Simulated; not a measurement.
# B8Si2 at 8 levels of theory: results, times and hardware

B8Si2 has 10 atoms, and is taken here as neutral and with spin multiplicity 3, which need not be its ground state. A run at the CCSD(T)/def2-SVP level (148 basis functions) finished in 95 s, on 4 threads of an Arm Neoverse V1, building on an earlier run.

Neighbour distances: B–Si 2.00 to 2.10 Å, B–B 1.58 to 1.83 Å. Single points, run with an electronic-structure code. Settings: unrestricted; no search from other starts. Each run used 4 threads of an Arm Neoverse V1.

| Method | Basis | Energy (hartree) | Correlation energy (hartree) | Wall time | Notes |
| --- | --- | --- | --- | --- | --- |
| PBE-D4 | def2-TZVP (322 functions) | −777.07044 | – | 11 s | started from an earlier run |
| r²SCAN-D4 | def2-TZVP (322 functions) | −777.47265 | – | 24 s | started from an earlier run |
| HF | STO-3G (58 functions) | −765.73126 | – | 0.60 s |  |
| HSE06-D4 | def2-TZVP (322 functions) | −777.10779 | – | 24 s | started from an earlier run |
| PBE0-D4 | def2-TZVP (322 functions) | −777.13349 | – | 24 s | started from an earlier run |
| r²SCAN0-D4 | def2-TZVP (322 functions) | −777.43583 | – | 45 s | started from an earlier run |
| MP2 | def2-TZVP (322 functions) | −776.05153 | −0.97583 | 22 s | 18 frozen orbitals; started from an earlier run |
| CCSD(T) | def2-SVP (148 functions) | −775.61235 | −0.93860 | 95 s | 18 frozen orbitals; started from an earlier run |

No ratio to PBE-D4/def2-TZVP is drawn for the higher levels, because of different settings or a start from an earlier run. ⟨S²⟩ of the unrestricted determinant reaches 2.70, against 2.00 for a pure spin state. The T1 diagnostic reaches 0.054, so coupled cluster is less dependable here than usual.

The CCSD(T)/def2-SVP run was launched with `dft run in.yaml --threads 4 --pin off --events-out ev --progress --plain --max-ram 6963MiB`.

Times are wall-clock times, each measured once on a shared host, where other jobs can slow it. The program was a development build of December 2026, and later builds may differ in speed. Results belong to these settings; their convergence is not shown here.
